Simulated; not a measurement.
# Timings for GaSi2H7O3: r²SCAN, CCSD(T) and more

GaSi2H7O3 has 13 atoms, and is taken here as neutral and with spin multiplicity 1. A run at the CCSD(T)/def2-SVP level (145 basis functions) took 61 s, on 2 threads of an Arm Neoverse V1. Every run below took under five minutes.

Neighbour distances include: Ga–Si 2.72 Å, Ga–O 1.88 to 2.23 Å, Si–O 1.62 to 1.72 Å, Ga–H 1.56 Å. Single points, run with an electronic-structure code. Each one ran with 2 threads of an Arm Neoverse V1.

| Method | Basis | Energy (hartree) | Correlation energy (hartree) | Wall time | Notes |
| --- | --- | --- | --- | --- | --- |
| MP2 | def2-TZVPP (323 functions) | −2731.32554 | −1.19003 | 19 s | 22 frozen orbitals |
| CCSD(T) | def2-SVP (145 functions) | −2730.40550 | −1.02840 | 61 s | 22 frozen orbitals |

No ratio is drawn from the two times, since the runs differ in settings.

Another geometry was used too. Neighbour distances include: Ga–Si 2.66 Å, Ga–O 1.87 to 2.18 Å, Si–O 1.59 to 1.72 Å, Ga–H 1.54 Å. Single point, computed with an electronic-structure code. Settings: def2-SVP (145 functions); no search from other starts. r²SCAN-D4 took 4.8 s on 2 threads of an Arm Neoverse V1. Result: energy −2733.12881 hartree, HOMO–LUMO gap 5.84 eV.

The CCSD(T)/def2-SVP run was launched with `dft run input.yaml --threads 2 --pin off --max-ram 6090MiB --events-out events.jsonl --progress --plain --runs-dir runs`.

Each time is the wall time of a single run on a host shared with other jobs, which makes it rough. The times of the program are those of a development build of December 2026. Unless noted, its times include a search for a lower state from other starts. Results belong to these settings; their convergence is not shown here.
